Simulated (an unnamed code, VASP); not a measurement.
# Cs: results and run times by method

The system is a periodic cell of composition Cs. A run at the HSE06 level (1 atom, 1×1×1 k mesh) finished in 15 s in the unnamed code, on 4 threads of an Arm Neoverse V1.

Cell: 1 atom, edges of 14.000, 14.400 and 14.800 Å, angles of 90°. Single points, run with the unnamed code. Settings: a 1×1×1 k mesh; spin-polarised; symmetry off.

| Method | Basis | Gap (eV) | Net moment (μB) | Wall time | Hardware |
| --- | --- | --- | --- | --- | --- |
| PBE | PAW (another set), 420 eV | 0.72 | 1.00 | 9.3 s | 4 threads, Arm Neoverse V1 |
| r²SCAN | PAW (another set), 500 eV | 1.06 | 1.00 | 7.3 min | 4 threads, Arm Neoverse V2 |
| HSE06 | PAW (another set), 420 eV | 1.01 | 1.00 | 15 s | 4 threads, Arm Neoverse V1 |
| PBE0 | PAW (another set), 420 eV | 1.59 | 1.00 | 15 s | 4 threads, Arm Neoverse V1 |

No ratio to PBE is drawn for r²SCAN, HSE06 or PBE0, because of different hardware or settings or searches for a lower state. From PBE to HSE06 the gap goes from 0.72 to 1.01 eV.

The cell is the same as above. Single points with populations, run with VASP 6.6.1. Settings: plane waves to 520 eV with PAW (Cs_sv); a 1×1×1 k mesh; spin-polarised; symmetry off.

| Method | Gap (eV) | Net moment (μB) |
| --- | --- | --- |
| PBE | 0.72 | 1.00 |
| r²SCAN | 1.02 | 1.00 |
| PBE0 | 1.63 | 1.00 |

From PBE to PBE0 the gap goes from 0.72 to 1.63 eV.

The HSE06 run was launched with `dft run input.yaml --threads 4 --pin off --max-ram 10240MiB --backend cpu --events-out ev --progress --plain --runs-dir out`.

Each time is the wall time of a single run on a host shared with other jobs, which makes it rough. The times of the unnamed code are those of a development build of December 2026. With spin, its times can include a search for a lower state. Gaps lie between the cell's highest filled and lowest empty level on the k mesh. The results hold for the settings shown, and need not be converged.
